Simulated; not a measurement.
# The cost of calculations on CH5CaSi

CH5CaSi has 8 atoms, and is taken here with a charge of −1 and with spin multiplicity 1. A run at the CCSD(T)/def2-SVPD level (111 basis functions) finished in 11 s, on 2 threads of an Intel Xeon at 2.5 GHz (Skylake/Cascade Lake). Every run below took under a minute.

Neighbour distances include: Ca–Si 2.94 Å, Si–C 1.75 Å, Ca–H 2.09 to 2.39 Å, Si–H 1.60 Å. Single points, computed with an electronic-structure code. Hardware for each run: 2 threads of an Intel Xeon at 2.5 GHz (Skylake/Cascade Lake).
- PBE0 (def2-TZVPD, 161 functions; also forces): 5.1 s; energy −1007.81427 hartree, HOMO–LUMO gap 4.26 eV
- MP2 (def2-TZVPPD, 206 functions; 11 frozen orbitals): 8.4 s; energy −1006.96588 hartree, correlation energy −0.53982 hartree
- CCSD(T) (def2-SVPD, 111 functions; 11 frozen orbitals): 11 s; energy −1006.68284 hartree, correlation energy −0.48666 hartree

No ratio to PBE0/def2-TZVPD is drawn for MP2/def2-TZVPPD or CCSD(T)/def2-SVPD, since the runs differ in settings.

The CCSD(T)/def2-SVPD run was launched with `dft run input.yaml --threads 2 --pin off --max-ram 4350MiB --events-out events.jsonl --progress --plain --runs-dir runs`.

Times are wall-clock times, each measured once on a host shared with other jobs, which makes it rough. The times of the program are those of a development build of December 2026. Unless noted, its times include a search for a lower state from other starts. The results hold for the settings shown, and need not be converged.
